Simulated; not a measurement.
LiPtGa: results and run times by method

The system is a crystal of composition LiPtGa. A run at the r²SCAN level (6 atoms, 9×9×6 k mesh) needed 42 s, on 2 threads of an Arm Neoverse V1. Every run below took under a minute.

Cell: 6 atoms, space group P6_3/mmc, edges of 4.203, 4.203 and 5.420 Å, angles of 90°, 90° and 120°, 13.82 Å³ per atom. Single points with forces, stress, Bader charges and fields on a grid, computed with an electronic-structure code. Settings: a 9×9×6 k mesh; no spin polarisation. Each one ran with 2 threads of an Arm Neoverse V1.

Method  Basis        Gap (eV)  Pressure (GPa)  Wall time
PBEsol  PAW, 420 eV  none      −5.2            30 s
r²SCAN  PAW, 500 eV  none      −3.7            42 s

No cost ratio is given, since the runs differ in settings.

The r²SCAN run was launched with:
    dft run input.yaml --threads 2 --pin off --max-ram 4096MiB --backend cpu --events-out ev --progress --plain --runs-dir out

Each time is the wall time of a single run on a host shared with other jobs, which makes it rough. The times of the program are those of a development build of December 2026. The results hold for the settings shown, and need not be converged.
